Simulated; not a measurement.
# How long does r²SCAN take for CH3Al2F?

CH3Al2F has 7 atoms, and is taken here as neutral and with spin multiplicity 3, which need not be its ground state. A run at the r²SCAN-D4/def2-SVP level (79 basis functions) needed 5.1 s, on 1 thread of an Arm Neoverse V1. Every run below took under ten seconds.

Neighbour distances include: Al–Al 2.66 Å, Al–F 1.67 Å, Al–C 2.00 Å, Al–H 1.57 Å. Single points, computed with an electronic-structure code. Settings: unrestricted. Each one ran with 1 thread of an Arm Neoverse V1.
- r²SCAN-D4 (def2-SVP, 79 functions; no search from other starts): 5.1 s; energy −624.17944 hartree
- HF (STO-3G, 31 functions): 0.25 s; energy −615.09262 hartree

No cost ratio is given, since the runs differ in settings.

The r²SCAN-D4/def2-SVP run was launched with `dft run input.yaml --threads 1 --pin off --max-ram 2610MiB --events-out events.jsonl --progress --plain --runs-dir runs`.

Each time is the wall time of a single run on a host shared with other jobs, which makes it rough. The times of the program are those of a development build of December 2026. Unless noted, its times include a search for a lower state from other starts. The results hold for the settings shown, and need not be converged.
